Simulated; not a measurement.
# How long does CCSD(T) take for Sr2Se?

Sr2Se has 3 atoms, and is taken here with a charge of −1 and with spin multiplicity 2. A run at the CCSD(T)/def2-TZVPD level (123 basis functions) needed 29 s, on 4 threads of an Arm Neoverse V1, building on an earlier run. Every run below took under a minute.

Neighbour distances: Sr–Sr 3.68 Å, Sr–Se 2.78 Å. Single points, computed with an electronic-structure code. Settings: def2-TZVPD (123 functions); unrestricted; core potential. Each one ran with 4 threads of an Arm Neoverse V1.

| Method | Energy (hartree) | Correlation energy (hartree) | Wall time | Notes |
| --- | --- | --- | --- | --- |
| PBE-D4 | −2462.73569 | – | 3.0 s | no search from other starts; started from an earlier run |
| r²SCAN-D4 | −2463.10650 | – | 18 s | no search from other starts; started from an earlier run |
| PBE0-D4 | −2462.79865 | – | 14 s |  |
| CCSD(T) | −2461.31828 | −0.63730 | 29 s | 9 frozen orbitals; no search from other starts; started from an earlier run |

No ratio to PBE-D4 is drawn for r²SCAN-D4, PBE0-D4 or CCSD(T), because of different settings or a start from an earlier run. The highest filled level lies above zero in at least one run, where the extra charge is then held only by the finite basis. ⟨S²⟩ of the unrestricted determinant reaches 1.39, against 0.75 for a pure spin state. The T1 diagnostic reaches 0.046, so coupled cluster is less dependable here than usual.

The CCSD(T) run was launched with `dft run in.yaml --threads 4 --pin off --events-out ev --progress --plain --max-ram 3916MiB`.

Each time is the wall time of a single run on a shared host, where other jobs can slow it. The times of the program are those of a development build of December 2026. Unless noted, its times include a search for a lower state from other starts. The results hold for the settings shown, and need not be converged.
